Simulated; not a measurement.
# Timings for Si2NH6SF: PBE, CCSD(T) and more

Si2NH6SF (SMILES N[SiH2]S[SiH2]F) has 11 atoms, and is taken here as neutral and with spin multiplicity 1. A run at the CCSD(T)/def2-TZVPP level (272 basis functions) needed 3.8 min, on 4 threads of an Arm Neoverse V1. Every run below took under five minutes.

Neighbour distances include: Si–S 2.11 to 2.17 Å, Si–F 1.60 Å, Si–N 1.71 Å, Si–H 1.48 Å. Single points, computed with an electronic-structure code. Each one ran with 4 threads of an Arm Neoverse V1.

| Method | Basis | Energy (hartree) | Correlation energy (hartree) | HOMO–LUMO gap (eV) | Dipole (D) | Wall time | Notes |
| --- | --- | --- | --- | --- | --- | --- | --- |
| PBE-D4 | def2-TZVPP (272 functions) | −1135.00304 | – | 5.36 | 2.61 | 4.2 s | also forces |
| r²SCAN-D4 | def2-TZVPP (272 functions) | −1135.48879 | – | 6.02 | 2.64 | 7.0 s | also forces |
| PBE0-D4 | def2-TZVPP (272 functions) | −1135.10001 | – | 7.49 | – | 5.5 s |  |
| ωB97M-V | def2-TZVPP (272 functions) | −1135.52162 | – | 11.39 | 2.61 | 17 s | also forces |
| ωB97X-V | def2-TZVPP (272 functions) | −1135.43446 | – | 11.85 | – | 12 s |  |
| B2PLYP | def2-TZVPP (272 functions) | −1135.17191 | – | – | – | 9.0 s | 17 frozen orbitals |
| MP2 | def2-QZVPP (504 functions) | −1134.04366 | −0.96230 | – | – | 37 s | 17 frozen orbitals |
| CCSD(T) | def2-TZVPP (272 functions) | −1134.01552 | −0.97170 | – | – | 3.8 min | 17 frozen orbitals |

With matching settings and hardware, r²SCAN-D4/def2-TZVPP took about 1.7 times as long as PBE-D4/def2-TZVPP, and ωB97M-V/def2-TZVPP about 3.9 times. No ratio to PBE-D4/def2-TZVPP is drawn for the other higher levels, since the runs differ in settings.

The CCSD(T)/def2-TZVPP run was launched with `dft run in.yaml --threads 4 --pin off --events-out ev --progress --plain --max-ram 10444MiB`.

Times are wall-clock times, each measured once on a host shared with other jobs, which makes it rough. The times of the program are those of a development build of December 2026. Unless noted, its times include a search for a lower state from other starts. Results belong to these settings; their convergence is not shown here.
